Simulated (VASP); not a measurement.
# TaW2N4 at 2 levels of theory: results, times and hardware

The system is a crystal of composition TaW2N4. A run at the r²SCAN level (7 atoms, 6×6×10 k mesh) needed 12 min in VASP, with 1 MPI rank on an Intel Xeon.

Cell: 7 atoms, space group Cmmm, edges of 5.129, 5.129 and 3.075 Å, angles of 90°, 90° and 108.1°, 10.99 Å³ per atom. Single points with forces and stress, computed with VASP 6.6.1. Settings: a 6×6×10 k mesh; no spin polarisation.
- PBE (plane waves to 700 eV with PAW (N, Ta_sv_GW, W_sv)): 6.0 min with 1 MPI rank on an AMD EPYC (Zen 5); no gap, pressure 0.8 GPa, largest force 0.019 eV/Å
- r²SCAN (plane waves to 660 eV with PAW (N, Ta_pv, W_sv); also fields on a grid): 12 min with 1 MPI rank on an Intel Xeon; no gap, pressure −3.0 GPa, largest force 0.207 eV/Å

No ratio is drawn from the two times, since the runs differ in hardware and settings. The time of r²SCAN includes a first step with PBE, which took 3.2 min.

Each step of the r²SCAN run was launched with `mpirun -np 1 vasp_std > vasp.out`.

Each time is the wall time of a single run on a host shared with other jobs, which makes it rough. The results hold for the settings shown, and need not be converged.
